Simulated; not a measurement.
# Timings for CNSi: PBE, RPA@PBE and more

CNSi has 3 atoms, and is taken here with a charge of +1 and with spin multiplicity 1. A run at the RPA@PBE/cc-pVDZ level (46 basis functions) needed 13 s, on 1 thread of an Arm Neoverse V1.

Neighbour distances: Si–N 1.62 Å, Si–C 1.82 Å. Single points, computed with an electronic-structure code. Settings: cc-pVDZ (46 functions); unrestricted. Each one ran with 1 thread of an Arm Neoverse V1.

| Method | Energy (hartree) | Correlation energy (hartree) | Wall time | Notes |
| --- | --- | --- | --- | --- |
| BLYP | −381.68753 | – | 10 s |  |
| PBE | −381.43394 | – | 11 s |  |
| r²SCAN | −381.60511 | – | 28 s |  |
| HF | −380.67711 | – | 4.0 s |  |
| B3LYP | −381.69749 | – | 14 s |  |
| PBE0 | −381.44308 | – | 11 s |  |
| ωB97M-V | −381.63053 | – | 33 s |  |
| B2PLYP | −381.46059 | – | 13 s | 7 frozen orbitals |
| MP2 | −380.89499 | −0.21788 | 2.1 s | 7 frozen orbitals; no search from other starts; also forces |
| RPA@PBE | −381.14234 | −0.57640 | 13 s | 7 frozen orbitals |

No ratio to PBE is drawn for the higher levels, because of different settings or searches for a lower state. ⟨S²⟩ of the unrestricted determinant reaches 2.27, against 0.00 for a pure spin state.

The RPA@PBE run was launched with `dft run in.yaml --threads 1 --pin off --events-out ev --progress --plain --max-ram 2393MiB`.

Each time is the wall time of a single run on a host shared with other jobs, which makes it rough. The program was a development build of December 2026, and later builds may differ in speed. Unless noted, its times include a search for a lower state from other starts. The results hold for the settings shown, and need not be converged.
